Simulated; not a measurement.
# Timings for CH3FNP: PBE, CCSD(T) and more

CH3FNP has 7 atoms, and is taken here with a charge of +1 and with spin multiplicity 2. A run at the CCSD(T)/def2-TZVPP level (177 basis functions) finished in 3.9 min, on 2 threads of an Intel Xeon Platinum 8581C (Emerald Rapids). Every run below took under five minutes.

Neighbour distances include: P–N 1.74 Å, C–F 1.33 Å, C–N 1.24 Å, P–H 1.42 Å. Single points, computed with an electronic-structure code. Settings: unrestricted. Each one ran with 2 threads of an Intel Xeon Platinum 8581C (Emerald Rapids).

| Method | Basis | Energy (hartree) | Correlation energy (hartree) | Wall time | Notes |
| --- | --- | --- | --- | --- | --- |
| PBE-D4 | def2-TZVPP (177 functions) | −535.22452 | – | 1.9 s |  |
| r²SCAN-D4 | def2-TZVPP (177 functions) | −535.46270 | – | 3.3 s |  |
| B3LYP-D4 | def2-TZVPP (177 functions) | −535.60618 | – | 2.4 s |  |
| PBE0-D4 | def2-TZVPP (177 functions) | −535.24669 | – | 2.5 s |  |
| ωB97M-V | def2-TZVPP (177 functions) | −535.49278 | – | 7.0 s |  |
| B2PLYP | def2-TZVPP (177 functions) | −535.32491 | – | 6.5 s | 8 frozen orbitals |
| MP2 | def2-QZVPP (331 functions) | −534.78344 | −0.77498 | 22 s | 8 frozen orbitals |
| CCSD(T) | def2-TZVPP (177 functions) | −534.77347 | −0.78355 | 3.9 min | 8 frozen orbitals |

No ratio to PBE-D4/def2-TZVPP is drawn for the higher levels, because of different settings or searches for a lower state.

The CCSD(T)/def2-TZVPP run was launched with `dft run in.yaml --threads 2 --pin off --events-out ev --progress --plain --max-ram 4352MiB`.

Each time is the wall time of a single run on a shared host, where other jobs can slow it. The program was a development build of December 2026, and later builds may differ in speed. Unless noted, its times include a search for a lower state from other starts. Results belong to these settings; their convergence is not shown here.
